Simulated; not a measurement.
# How long does r²SCAN take for ScAl2?

The system is a crystal of composition ScAl2. A relaxation of cell and atoms at the r²SCAN level (12 atoms, 6×6×6 k mesh) needed 2.3 min, on 2 threads of a virtual AMD Turin (Zen 5). Every run below took under five minutes.

Starting cell: 12 atoms, space group Cmmm, edges of 5.856, 5.856 and 6.637 Å, angles of 102.7°, 102.7° and 90.3°, 18.03 Å³ per atom. Relaxation of cell and atoms, run with an electronic-structure code. Settings: plane waves to 500 eV with PAW; a 6×6×6 k mesh; no spin polarisation. r²SCAN took 2.3 min on 2 threads of a virtual AMD Turin (Zen 5). Result: relaxed volume 18.03 Å³/atom, no gap.

Starting cell: 6 atoms, space group Cmmm, edges of 6.440, 6.440 and 4.039 Å, angles of 90°, 90° and 144.1°, 16.36 Å³ per atom. Relaxation of cell and atoms, computed with an electronic-structure code. Settings: plane waves to 420 eV with PAW; a 6×6×6 k mesh; no spin polarisation. PBEsol took 34 s on 1 thread of an Intel Xeon Platinum 8488C (Sapphire Rapids). Result: relaxed volume 17.74 Å³/atom, no gap.

The r²SCAN run was launched with `dft run input.yaml --threads 2 --pin off --max-ram 5120MiB --backend cpu --events-out ev --progress --plain --runs-dir out`.

Times are wall-clock times, each measured once on a host shared with other jobs, which makes it rough. The program was a development build of December 2026, and later builds may differ in speed. Results belong to these settings; their convergence is not shown here.
